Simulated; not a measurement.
# How long does CCSD(T) take for C4H10B2?

C4H10B2 has 16 atoms, and is taken here as neutral and with spin multiplicity 1. A run at the CCSD(T)/def2-SVP level (134 basis functions) needed 9.3 s, on 2 threads of an Intel Xeon 6975P-C (Granite Rapids). Every run below took under ten seconds.

Neighbour distances: C–C 1.54 to 1.60 Å, B–C 1.52 to 1.90 Å, C–H 1.10 to 1.14 Å, B–H 1.21 to 1.22 Å. Single points, run with an electronic-structure code. Hardware for each run: 2 threads of an Intel Xeon 6975P-C (Granite Rapids).

| Method | Basis | Energy (hartree) | Correlation energy (hartree) | Wall time | Notes |
| --- | --- | --- | --- | --- | --- |
| MP2 | def2-TZVPP (326 functions) | −207.54820 | −0.89896 | 7.2 s | 6 frozen orbitals |
| CCSD(T) | def2-SVP (134 functions) | −207.26922 | −0.83970 | 9.3 s | 6 frozen orbitals |

No ratio is drawn from the two times, since the runs differ in settings.

The CCSD(T)/def2-SVP run was launched with `dft run input.yaml --threads 2 --pin off --max-ram 5220MiB --events-out events.jsonl --progress --plain --runs-dir runs`.

Each time is the wall time of a single run on a shared host, where other jobs can slow it. The program was a development build of December 2026, and later builds may differ in speed. Unless noted, its times include a search for a lower state from other starts. The results hold for the settings shown, and need not be converged.
